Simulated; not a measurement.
# How long does r²SCAN take for BSiN2H3?

BSiN2H3 (SMILES N=BN=[SiH2]) has 7 atoms, and is taken here as neutral and with spin multiplicity 1. A run at the r²SCAN-D4/def2-SVP level (75 basis functions) took 4.5 s, on 1 thread of an Intel Xeon at 2.5 GHz (Skylake/Cascade Lake).

Neighbour distances: Si–N 1.60 Å, B–N 1.25 to 1.37 Å, Si–H 1.46 Å, N–H 0.99 Å. Single points, computed with an electronic-structure code. Each run used 1 thread of an Intel Xeon at 2.5 GHz (Skylake/Cascade Lake).

| Method | Basis | Energy (hartree) | Wall time | Notes |
| --- | --- | --- | --- | --- |
| r²SCAN-D4 | def2-SVP (75 functions) | −425.35616 | 4.5 s | no search from other starts |
| HF | STO-3G (27 functions) | −419.14091 | 0.68 s |  |

No ratio is drawn from the two times, since the runs differ in settings. A busy host probably lengthened the run of r²SCAN-D4/def2-SVP.

The r²SCAN-D4/def2-SVP run was launched with `dft run input.yaml --threads 1 --pin off --max-ram 2610MiB --events-out events.jsonl --progress --plain --runs-dir runs`.

Each time is the wall time of a single run on a host shared with other jobs, which makes it rough. The program was a development build of December 2026, and later builds may differ in speed. Unless noted, its times include a search for a lower state from other starts. The results hold for the settings shown, and need not be converged.
